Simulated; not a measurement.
# The cost of calculations on KPbBr3

KPbBr3 has 5 atoms, and is taken here as neutral and with spin multiplicity 5, which need not be its ground state. A run at the MP2/def2-TZVP level (227 basis functions) took 37 s, on 4 threads of an Intel Xeon Platinum 8259CL (Cascade Lake), building on an earlier run. Every run below took under a minute.

Neighbour distances: Pb–Br 3.12 Å, K–Pb 3.78 Å, Br–Br 2.94 Å, K–Br 3.16 to 3.63 Å. Single points, run with an electronic-structure code. Settings: def2-TZVP (227 functions); unrestricted; no search from other starts; core potential; started from an earlier run. Each one ran with 4 threads of an Intel Xeon Platinum 8259CL (Cascade Lake).

| Method | Energy (hartree) | Correlation energy (hartree) | Wall time | Notes |
| --- | --- | --- | --- | --- |
| PBE-D4 | −8513.98739 | – | 10 s |  |
| r²SCAN-D4 | −8515.34031 | – | 21 s |  |
| LC-ωPBE | −8514.12393 | – | 29 s |  |
| PBE0-D4 | −8514.26468 | – | 25 s |  |
| B2PLYP | −8513.79072 | – | 38 s | 36 frozen orbitals |
| MP2 | −8509.66381 | −1.33788 | 37 s | 36 frozen orbitals |

No ratio to PBE-D4 is drawn for the higher levels, because of a start from an earlier run.

The MP2 run was launched with `dft run in.yaml --threads 4 --pin off --events-out ev --progress --plain --max-ram 8704MiB`.

Times are wall-clock times, each measured once on a host shared with other jobs, which makes it rough. The program was a development build of December 2026, and later builds may differ in speed. The results hold for the settings shown, and need not be converged.
